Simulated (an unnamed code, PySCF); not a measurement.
# Timings for C4H8ClNO: r²SCAN, CCSD(T) and more

C4H8ClNO (SMILES NC(=O)CCCCl) has 15 atoms, and is taken here as neutral and with spin multiplicity 1. A run at the CCSD(T)/def2-SVP level (142 basis functions) finished in 32 s in the unnamed code, on 4 threads of an Arm Neoverse V1.

Neighbour distances include: C–Cl 1.82 Å, C–O 1.23 Å, C–N 1.37 Å, C–C 1.52 to 1.53 Å. Single points, run with the unnamed code. Each one ran with 4 threads of an Arm Neoverse V1.

| Method | Basis | Energy (hartree) | Correlation energy (hartree) | Wall time | Notes |
| --- | --- | --- | --- | --- | --- |
| MP2 | def2-TZVPP (340 functions) | −746.39768 | −1.30515 | 9.9 s | 11 frozen orbitals |
| CCSD(T) | def2-SVP (142 functions) | −745.74239 | −1.13451 | 32 s | 11 frozen orbitals |

No ratio is drawn from the two times, since the runs differ in settings.

Another geometry was used too. Neighbour distances include: C–Cl 1.79 Å, C–O 1.21 Å, C–N 1.35 Å, C–C 1.52 to 1.53 Å. NMR calculation with field gradients, computed with PySCF 2.14.0 (with in-house routines). Settings: pcSseg-1 (166 functions); density fitting; LC-ωPBE. Result: mean C shielding 119.8 ppm, mean H shielding 28.64 ppm, HOMO–LUMO gap 13.40 eV.

Another geometry was used too. Neighbour distances include: C–Cl 1.79 Å, C–O 1.21 Å, C–N 1.36 Å, C–C 1.52 to 1.53 Å. Single point, run with the unnamed code. Settings: def2-SVP (142 functions); no search from other starts. r²SCAN-D4 took 2.1 s on 4 threads of an Arm Neoverse V1. Result: energy −746.89694 hartree.

The CCSD(T)/def2-SVP run was launched with `dft run input.yaml --threads 4 --pin off --max-ram 7830MiB --events-out events.jsonl --progress --plain --runs-dir runs`.

Each time is the wall time of a single run on a host shared with other jobs, which makes it rough. The times of the unnamed code are those of a development build of December 2026. Unless noted, its times include a search for a lower state from other starts. The results hold for the settings shown, and need not be converged.
